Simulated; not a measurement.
What HF and r²SCAN cost for LiAlSi2H3

LiAlSi2H3 has 7 atoms, and is taken here with a charge of −1 and with spin multiplicity 3, which need not be its ground state. A run at the r²SCAN-D4/def2-SVPD level (108 basis functions) took 6.3 s, on 2 threads of an Arm Neoverse V1. Every run below took under ten seconds.

Neighbour distances: Si–Si 2.22 Å, Al–Si 2.38 Å, Li–Si 2.56 Å. No bond of normal length joins LiAlSi2, H, H and H, which come within 2.16 Å. Single points, computed with an electronic-structure code. Settings: unrestricted. Each one ran with 2 threads of an Arm Neoverse V1.

Method     Basis                      Energy (hartree)  Wall time  Notes
r²SCAN-D4  def2-SVPD (108 functions)  −830.21732        6.3 s      no search from other starts
HF         STO-3G (35 functions)      −818.79611        1.7 s

No cost ratio is given, since the runs differ in settings. ⟨S²⟩ of the unrestricted determinant reaches 2.89, against 2.00 for a pure spin state.

The r²SCAN-D4/def2-SVPD run was launched with:
    dft run input.yaml --threads 2 --pin off --max-ram 4350MiB --events-out events.jsonl --progress --plain --runs-dir runs

Times are wall-clock times, each measured once on a shared host, where other jobs can slow it. The times of the program are those of a development build of December 2026. Unless noted, its times include a search for a lower state from other starts. Results belong to these settings; their convergence is not shown here.
